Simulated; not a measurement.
# What PBE and CCSD(T) cost for SiPH2

SiPH2 has 4 atoms, and is taken here with a charge of +1 and with spin multiplicity 5, which need not be its ground state. A run at the CCSD(T)/def2-QZVPP level (200 basis functions) finished in 39 s, on 4 threads of an Intel Xeon Platinum 8259CL (Cascade Lake).

Neighbour distances: Si–P 2.27 Å, P–H 1.43 Å, Si–H 1.50 Å. Single points, computed with an electronic-structure code.

| Method | Basis | Energy (hartree) | Correlation energy (hartree) | Wall time | Hardware | Notes |
| --- | --- | --- | --- | --- | --- | --- |
| PBE | cc-pVDZ (46 functions) | −631.22906 | – | 1.3 s | 1 thread, Arm Neoverse V1 | unrestricted |
| B97M-V | cc-pVDZ (46 functions) | −631.37301 | – | 6.0 s | 1 thread, Arm Neoverse V1 | unrestricted |
| r²SCAN | cc-pVDZ (46 functions) | −631.48895 | – | 2.9 s | 1 thread, Arm Neoverse V1 | unrestricted |
| HF | cc-pVDZ (46 functions) | −630.41235 | – | 0.42 s | 1 thread, Arm Neoverse V1 | unrestricted |
| B3LYP | cc-pVDZ (46 functions) | −631.57142 | – | 1.8 s | 1 thread, Arm Neoverse V1 | unrestricted |
| HSE06 | cc-pVDZ (46 functions) | −631.27516 | – | 1.9 s | 1 thread, Arm Neoverse V1 | unrestricted |
| ωB97M-V | cc-pVDZ (46 functions) | −631.48006 | – | 9.0 s | 1 thread, Arm Neoverse V1 | unrestricted |
| B2PLYP | cc-pVDZ (46 functions) | −631.27664 | – | 1.7 s | 1 thread, Arm Neoverse V1 | 10 frozen orbitals; unrestricted |
| RPA@PBE | cc-pVDZ (46 functions) | −630.69059 | −0.30242 | 1.5 s | 1 thread, Arm Neoverse V1 | 10 frozen orbitals; unrestricted |
| SC-NEVPT2(8,7) | def2-SVP (46 functions) | −630.33826 | – | 2.1 s | 1 thread, Arm Neoverse V1 | frozen core; restricted open-shell; also forces |
| CCSD | cc-pVDZ (46 functions) | −630.58218 | −0.16982 | 1.6 s | 1 thread, Arm Neoverse V1 | 10 frozen orbitals; unrestricted |
| CCSD(T) | cc-pVDZ (46 functions) | −630.58716 | −0.17481 | 1.8 s | 1 thread, Arm Neoverse V1 | 10 frozen orbitals; unrestricted |
| CCSD(T) | def2-TZVPP (112 functions) | −630.64447 | −0.21513 | 12 s | 1 × NVIDIA H100 + 2 threads, AMD EPYC 7R13 (Zen 3) | 10 frozen orbitals; unrestricted |
| CCSD(T) | def2-QZVPP (200 functions) | −630.67476 | −0.22704 | 39 s | 4 threads, Intel Xeon Platinum 8259CL (Cascade Lake) | 10 frozen orbitals; unrestricted |
| CCSDT | STO-3G (20 functions) | −623.40136 | −0.05992 | 0.60 s | 1 thread, Arm Neoverse V1 | 10 frozen orbitals; restricted open-shell |
| CCSDT(Q) | cc-pVDZ (46 functions) | −630.58880 | −0.17644 | 25 s | 1 thread, Arm Neoverse V1 | 10 frozen orbitals; unrestricted |

No ratio to PBE/cc-pVDZ is drawn for the higher levels, because of different hardware or settings or searches for a lower state. CCSDT(Q)/cc-pVDZ lies 1.64 millihartree below CCSD(T)/cc-pVDZ.

The CCSD(T)/def2-QZVPP run was launched with `dft run in.yaml --threads 4 --pin off --events-out ev --progress --plain --max-ram 9574MiB`.

Each time is the wall time of a single run on a shared host, where other jobs can slow it. Other jobs may have used the GPU too. The program was a development build of December 2026, and later builds may differ in speed. Unless noted, its times include a search for a lower state from other starts. The results hold for the settings shown, and need not be converged.
